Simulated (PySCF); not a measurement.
Timings for C5H8O2S: PW91, PBE0 and more

C5H8O2S (SMILES C=C=CCS(C)(=O)=O) has 16 atoms, and is taken here as neutral and with spin multiplicity 1. An NMR calculation at the PBE0/pcSseg-1 level (183 basis functions) needed 21 s in PySCF, on 1 thread of an Arm Neoverse V2.

Neighbour distances: S–O 1.44 Å, C–S 1.82 to 1.83 Å, C–C 1.29 to 1.48 Å, C–H 1.08 to 1.09 Å. NMR calculations, computed with PySCF 2.14.0 (with in-house routines). Settings: density fitting. Each run used 1 thread of an Arm Neoverse V2.

Method  Basis                         Mean C shielding (ppm)  Mean H shielding (ppm)  HOMO–LUMO gap (eV)  Wall time  Notes
PW91    ANO-RCC-VDZP (156 functions)  93.1                    27.91                   5.17                96 s
B97-2   MINI (52 functions)           141.1                   26.77                   5.58                4.7 s      also field gradients
PBE0    pcSseg-1 (183 functions)      87.3                    27.91                   7.29                21 s       also field gradients

No ratio to PW91/ANO-RCC-VDZP is drawn for B97-2/MINI or PBE0/pcSseg-1, since the runs differ in settings.

Each time is the wall time of a single run on a host shared with other jobs, which makes it rough. The results hold for the settings shown, and need not be converged.
